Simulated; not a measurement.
WOCl2F2 at 2 levels of theory: results, times and hardware

WOCl2F2 has 6 atoms, and is taken here with a charge of −1 and with spin multiplicity 2. A run at the B2GP-PLYP/def2-SVPD level (158 basis functions) needed 43 s, on 4 threads of an Arm Neoverse V1.

Neighbour distances: W–Cl 2.28 Å, W–F 1.86 Å, W–O 1.67 Å. Single point, run with an electronic-structure code. Settings: def2-TZVPD (255 functions); unrestricted; no search from other starts; core potential. PBE0 took 9.3 s on 2 threads of an Intel Xeon 6975P-C (Granite Rapids). Result: energy −1262.34001 hartree.

Neighbour distances: W–Cl 2.28 Å, W–F 1.86 Å, W–O 1.67 Å. Single point with forces, run with an electronic-structure code. Settings: def2-SVPD (158 functions); unrestricted; core potential. B2GP-PLYP (13 frozen orbitals) took 43 s on 4 threads of an Arm Neoverse V1. Result: energy −1261.44422 hartree.

The B2GP-PLYP/def2-SVPD run was launched with:
    dft run in.yaml --threads 4 --pin off --events-out ev --progress --plain --max-ram 10444MiB

Each time is the wall time of a single run on a shared host, where other jobs can slow it. The program was a development build of December 2026, and later builds may differ in speed. Unless noted, its times include a search for a lower state from other starts. Results belong to these settings; their convergence is not shown here.
